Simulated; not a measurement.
# C6H5N3: results and run times by method

C6H5N3 has 14 atoms, and is taken here with a charge of −1 and with spin multiplicity 2. A run at the CCSD(T)/def2-SVP level (151 basis functions) finished in 1.9 min, on 8 threads of an Arm Neoverse V2.

Neighbour distances include: N–N 1.33 to 1.40 Å, C–N 1.35 to 1.36 Å, C–C 1.40 to 1.43 Å, N–H 1.01 Å. Single points, run with an electronic-structure code. Settings: def2-SVP (151 functions); unrestricted. Hardware for each run: 8 threads of an Arm Neoverse V2.

| Method | Energy (hartree) | Correlation energy (hartree) | Wall time | Notes |
| --- | --- | --- | --- | --- |
| BLYP | −395.42879 | – | 2.2 s |  |
| PBE | −395.10822 | – | 1.7 s |  |
| r²SCAN | −395.35247 | – | 4.5 s |  |
| HF | −393.08087 | – | 3.0 s |  |
| B3LYP | −395.56489 | – | 2.1 s |  |
| PBE0-D4 | −395.13389 | – | 2.3 s |  |
| ωB97M-V | −395.42171 | – | 9.0 s |  |
| B2PLYP | −395.14717 | – | 3.3 s | 9 frozen orbitals |
| MP2 | −394.32854 | −1.24767 | 2.7 s | 9 frozen orbitals |
| RPA@PBE | −394.94295 | −1.94118 | 3.9 s | 9 frozen orbitals |
| CCSD(T) | −394.43739 | −1.35652 | 1.9 min | 9 frozen orbitals |

No ratio to PBE is drawn for the higher levels, because of different settings or searches for a lower state. ⟨S²⟩ of the unrestricted determinant reaches 0.99, against 0.75 for a pure spin state. MP2 gives 92 % of the correlation energy of CCSD(T).

The CCSD(T) run was launched with `dft run in.yaml --threads 8 --pin off --max-ram 17400MiB --events-out events.jsonl --progress --plain --runs-dir runs`.

Each time is the wall time of a single run on a shared host, where other jobs can slow it. The program was a development build of December 2026, and later builds may differ in speed. Unless noted, its times include a search for a lower state from other starts. The results hold for the settings shown, and need not be converged.
